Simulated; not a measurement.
B2SiNH3: results and run times by method

B2SiNH3 has 7 atoms, and is taken here as neutral and with spin multiplicity 1. A run at the r²SCAN-D4/def2-SVP level (75 basis functions) needed 2.3 s, on 1 thread of an Arm Neoverse V1.

Neighbour distances: Si–N 2.07 Å, B–Si 1.95 Å, B–N 1.26 to 1.55 Å, B–H 1.14 to 1.19 Å. Single points, computed with an electronic-structure code. Each one ran with 1 thread of an Arm Neoverse V1.

Method     Basis                    Energy (hartree)  Wall time  Notes
r²SCAN-D4  def2-SVP (75 functions)  −395.41516        2.3 s      no search from other starts
HF         STO-3G (27 functions)    −389.78226        0.16 s

No ratio is drawn from the two times, since the runs differ in settings.

The r²SCAN-D4/def2-SVP run was launched with:
    dft run input.yaml --threads 1 --pin off --max-ram 2610MiB --events-out events.jsonl --progress --plain --runs-dir runs

Times are wall-clock times, each measured once on a shared host, where other jobs can slow it. The program was a development build of December 2026, and later builds may differ in speed. Unless noted, its times include a search for a lower state from other starts. Results belong to these settings; their convergence is not shown here.
